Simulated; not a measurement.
C4H7ClSi: results and run times by method

C4H7ClSi (SMILES C=C1[SiH2]CC1Cl) has 13 atoms, and is taken here as neutral and with spin multiplicity 1. A run at the CCSD(T)/def2-TZVPP level (306 basis functions) needed 7.5 s, on one NVIDIA H100 GPU and 2 threads of an AMD EPYC 7R13 (Zen 3). Every run below took under ten seconds.

Neighbour distances include: C–Cl 1.79 Å, Si–C 1.87 to 1.90 Å, C–C 1.32 to 1.54 Å, Si–H 1.49 Å. Single points, run with an electronic-structure code. Each one ran with one NVIDIA H100 GPU and 2 threads of an AMD EPYC 7R13 (Zen 3).

Method     Basis                       Energy (hartree)  Correlation energy (hartree)  HOMO–LUMO gap (eV)  Dipole (D)  Wall time  Notes
PBE-D4     def2-TZVPP (306 functions)  −905.82948        –                             4.78                1.60        3.8 s      also forces
r²SCAN-D4  def2-TZVPP (306 functions)  −906.21834        –                             5.19                1.75        4.2 s      also forces
B3LYP-D4   def2-TZVPP (306 functions)  −906.42880        –                             6.48                1.75        4.1 s      also forces
PBE0-D4    def2-TZVPP (306 functions)  −905.91461        –                             6.89                –           3.6 s
ωB97X-V    def2-TZVPP (306 functions)  −906.21240        –                             11.41               –           3.8 s
B2PLYP     def2-TZVPP (306 functions)  −905.97009        –                             –                   –           4.7 s      14 frozen orbitals
MP2        def2-QZVPP (578 functions)  −905.07817        −1.03623                      –                   –           6.0 s      14 frozen orbitals
CCSD(T)    def2-TZVPP (306 functions)  −905.08539        −1.07178                      –                   –           7.5 s      14 frozen orbitals

No ratio to PBE-D4/def2-TZVPP is drawn for the higher levels, because of different settings or a GPU on a shared host.

The CCSD(T)/def2-TZVPP run was launched with:
    dft run in.yaml --threads 2 --pin off --events-out ev --progress --plain --max-ram 22528MiB --backend cuda --devices 0, --max-vram 18GiB

Times are wall-clock times, each measured once on a host shared with other jobs, which makes it rough. Other jobs may have used the GPU too. The times of the program are those of a development build of December 2026. Unless noted, its times include a search for a lower state from other starts. The results hold for the settings shown, and need not be converged.
